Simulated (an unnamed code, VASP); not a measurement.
# How long does HSE06 take for B16As15H?

The system is a supercell of composition B16As15H with a charge of −1 per cell. A run at the HSE06 level (32 atoms, 1×1×1 shifted k mesh) needed 30 min in VASP, with 1 MPI rank on a virtual AMD Turin.

Cell: 32 atoms, edges of 8.330 Å, angles of 109.5°, 13.90 Å³ per atom. Single points with forces, stress and populations, run with VASP 6.6.1. Settings: plane waves to 420 eV with PAW (As, B, H); spin-polarised; total moment held.

| Method | k mesh | Largest force (eV/Å) | Net moment (μB) | Wall time | Hardware | Notes |
| --- | --- | --- | --- | --- | --- | --- |
| LDA | 1×1×1 shifted | 0.333 | 1.00 | 1.7 min | 1 MPI rank, AMD EPYC (Zen 5) | symmetry off; also fields on a grid |
| PBE | 1×1×1 | 0.506 | 1.00 | 2.4 min | 1 MPI rank, Intel Xeon (Emerald Rapids) |  |
| HSE06 | 1×1×1 shifted | 0.127 | 1.00 | 30 min | 1 MPI rank, virtual AMD Turin | PRECFOCK = Fast; also field gradients |

No ratio to PBE is drawn for HSE06, since the runs differ in hardware and settings. The time of HSE06 includes a first step with PBE, which took 2.6 min. A busy host probably lengthened the run of HSE06.

The cell is the same as above. Single points with forces, run with the unnamed code. Settings: a 1×1×1 shifted k mesh; spin-polarised; total moment held. Each one ran with 8 threads of an AMD EPYC 9R45 (Zen 5).

| Method | Basis | Gap (eV) | Largest force (eV/Å) | Net moment (μB) |
| --- | --- | --- | --- | --- |
| PBE | PAW (an earlier set), 550 eV | 0.57 | 0.015 | 1.00 |
| r²SCAN | PAW (an earlier set), 500 eV | 1.20 | 0.110 | 1.00 |

Each step of the HSE06 run was launched with `mpirun -np 1 vasp_std > vasp.out`.

Times are wall-clock times, each measured once on a shared host, where other jobs can slow it. Gaps lie between the cell's highest filled and lowest empty level on the k mesh. The 1×1×1 mesh is coarse, and a denser one would cost more. The results hold for the settings shown, and need not be converged.
